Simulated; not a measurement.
ZnBSi2H7 at 2 levels of theory: results, times and hardware

ZnBSi2H7 (SMILES [SiH2+][BH2-][SiH2][ZnH]) has 11 atoms, and is taken here as neutral and with spin multiplicity 1. A run at the r²SCAN-D4/def2-SVP level (116 basis functions) finished in 3.3 s, on 2 threads of an Arm Neoverse V1. Every run below took under ten seconds.

Neighbour distances include: Zn–Si 2.37 Å, B–Si 1.91 to 2.03 Å, Zn–H 1.61 Å, Si–H 1.48 to 1.50 Å. Single points, run with an electronic-structure code. Each run used 2 threads of an Arm Neoverse V1.

Method     Basis                     Energy (hartree)  Wall time  Notes
r²SCAN-D4  def2-SVP (116 functions)  −2386.81510       3.3 s      no search from other starts
HF         STO-3G (48 functions)     −2356.77042       1.7 s

No cost ratio is given, since the runs differ in settings.

The r²SCAN-D4/def2-SVP run was launched with:
    dft run input.yaml --threads 2 --pin off --max-ram 4350MiB --events-out events.jsonl --progress --plain --runs-dir runs

Each time is the wall time of a single run on a shared host, where other jobs can slow it. The times of the program are those of a development build of December 2026. Unless noted, its times include a search for a lower state from other starts. Results belong to these settings; their convergence is not shown here.
